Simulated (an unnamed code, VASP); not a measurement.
# What PBE and HSE06 cost for WSi15O32

The system is a supercell of composition WSi15O32 with a charge of +1 per cell. A run at the HSE06 level (48 atoms, 1×1×1 k mesh) needed 13 min in VASP, on one NVIDIA H100 GPU and 4 MPI ranks on an AMD EPYC 7R13 (Zen 3).

Cell: 48 atoms, edges of 10.098 Å, angles of 119.6°, 119.6° and 90.7°, 15.27 Å³ per atom. Single points with forces, stress and populations, computed with VASP 6.6.1. Settings: a 1×1×1 k mesh; spin-polarised; total moment held.
- PBE (plane waves to 520 eV with PAW (O, Si, W_sv)): 83 s on one NVIDIA H100 GPU and 1 MPI rank on an AMD EPYC 7R13 (Zen 3); largest force 0.267 eV/Å, net moment 1.00 μB
- r²SCAN (plane waves to 580 eV with PAW (O, Si, W_sv); also fields on a grid): 28 min with 1 MPI rank on an Intel Xeon; largest force 0.410 eV/Å, net moment 1.00 μB
- HSE06 (plane waves to 520 eV with PAW (O, Si, W_sv); PRECFOCK = Fast; also field gradients): 13 min on one NVIDIA H100 GPU and 4 MPI ranks on an AMD EPYC 7R13 (Zen 3); largest force 0.491 eV/Å, net moment 1.00 μB

No ratio to PBE is drawn for r²SCAN or HSE06, since the runs differ in hardware and settings. The times of r²SCAN and HSE06 include a first step with PBE, which took 9.3 min and 2.5 min. A busy host probably lengthened the run of HSE06.

The cell is the same as above. Single points with forces, run with the unnamed code. Settings: a 1×1×1 k mesh; spin-polarised; total moment held. Hardware for each run: 8 threads of an AMD EPYC 7R43 (Zen 3).
- PBE (plane waves to 420 eV with PAW (an earlier set); started from an earlier run): gap 0.69 eV, largest force 0.020 eV/Å, net moment 1.00 μB
- r²SCAN (plane waves to 500 eV with PAW (an earlier set)): gap 1.10 eV, largest force 0.322 eV/Å, net moment 1.00 μB
- HSE06 (plane waves to 420 eV with PAW (an earlier set); started from an earlier run; also populations, field gradients and analysis of states): gap 2.40 eV, largest force 0.582 eV/Å, net moment 1.00 μB

No ratio to PBE is drawn for r²SCAN or HSE06, since the runs differ in settings. The gap is 1.71 eV wider with HSE06 than with PBE.

Each step of the HSE06 (VASP) run was launched with `mpirun -np 4 vasp_std > vasp.out`.

Each time is the wall time of a single run on a shared host, where other jobs can slow it. Other jobs may have used the GPU too. Gaps lie between the cell's highest filled and lowest empty level on the k mesh. The 1×1×1 mesh is coarse, and a denser one would cost more. The results hold for the settings shown, and need not be converged.
